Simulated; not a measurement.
How long does CCSD(T) take for C6H15O3Sb?

C6H15O3Sb has 25 atoms, and is taken here as neutral and with spin multiplicity 1. A run at the CCSD(T)/def2-TZVP level (406 basis functions) finished in 27 s, on one NVIDIA H100 GPU and 4 threads of an AMD EPYC 7R13 (Zen 3). Every run below took under a minute.

Neighbour distances: Sb–O 1.97 to 2.00 Å, C–O 1.41 Å, C–C 1.51 to 1.52 Å, C–H 1.10 to 1.11 Å. Single points, run with an electronic-structure code. Settings: core potential. Hardware for each run: one NVIDIA H100 GPU and 4 threads of an AMD EPYC 7R13 (Zen 3).

Method     Basis                      Energy (hartree)  Dipole (D)  Wall time  Notes
LDA        def2-TZVPP                 −699.60634        1.63        1.9 s      also forces
PBE-D4     def2-TZVPP                 −703.26960        1.56        2.0 s      also forces
B97M-V     def2-TZVPP                 −703.76393        1.58        3.6 s      also forces
r²SCAN-D4  def2-TZVPP                 −703.66450        1.62        2.4 s      also forces
B3LYP-D4   def2-TZVPP                 −703.95283        1.70        2.3 s      also forces
PBE0-D4    def2-TZVPP                 −703.30817        1.67        2.3 s      also forces
ωB97M-V    def2-TZVPP                 −703.58143        1.72        3.9 s      also forces
B2PLYP     def2-TZVPP                 −703.23995        –           3.2 s
MP2        def2-TZVPP                 −702.11844        –           2.0 s
CCSD(T)    def2-TZVP (406 functions)  −702.21625        –           27 s

No ratio to PBE-D4/def2-TZVPP is drawn for the higher levels, because of different settings or a GPU on a shared host.

Times are wall-clock times, each measured once on a host shared with other jobs, which makes it rough. Other jobs may have used the GPU too. The times of the program are those of a development build of December 2026. Unless noted, its times include a search for a lower state from other starts. The results hold for the settings shown, and need not be converged.
